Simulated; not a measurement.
# CAuSSe at 3 levels of theory: results, times and hardware

CAuSSe (SMILES [S-][Au-][C+]=[Se]) has 4 atoms, and is taken here with a charge of −1 and with spin multiplicity 1. A run at the CCSD(T)/def2-SVPD level (123 basis functions) finished in 1.9 min, on 2 threads of an AMD EPYC (Zen 3). Every run below took under five minutes.

Neighbour distances: Au–S 2.20 Å, Au–C 1.86 Å, C–Se 1.71 Å. Single points, run with an electronic-structure code. Settings: core potential. Each one ran with 2 threads of an AMD EPYC (Zen 3).
- PBE0 (def2-TZVPD, 183 functions; also forces): 18 s; energy −2973.20328 hartree, HOMO–LUMO gap 2.94 eV
- MP2 (def2-TZVPPD, 204 functions; 15 frozen orbitals): 42 s; energy −2971.35834 hartree, correlation energy −1.31604 hartree
- CCSD(T) (def2-SVPD, 123 functions; 15 frozen orbitals): 1.9 min; energy −2970.52326 hartree, correlation energy −0.96822 hartree

No ratio to PBE0/def2-TZVPD is drawn for MP2/def2-TZVPPD or CCSD(T)/def2-SVPD, since the runs differ in settings.

The CCSD(T)/def2-SVPD run was launched with `dft run input.yaml --threads 2 --pin off --max-ram 4350MiB --events-out events.jsonl --progress --plain --runs-dir runs`.

Each time is the wall time of a single run on a shared host, where other jobs can slow it. The program was a development build of December 2026, and later builds may differ in speed. Unless noted, its times include a search for a lower state from other starts. The results hold for the settings shown, and need not be converged.
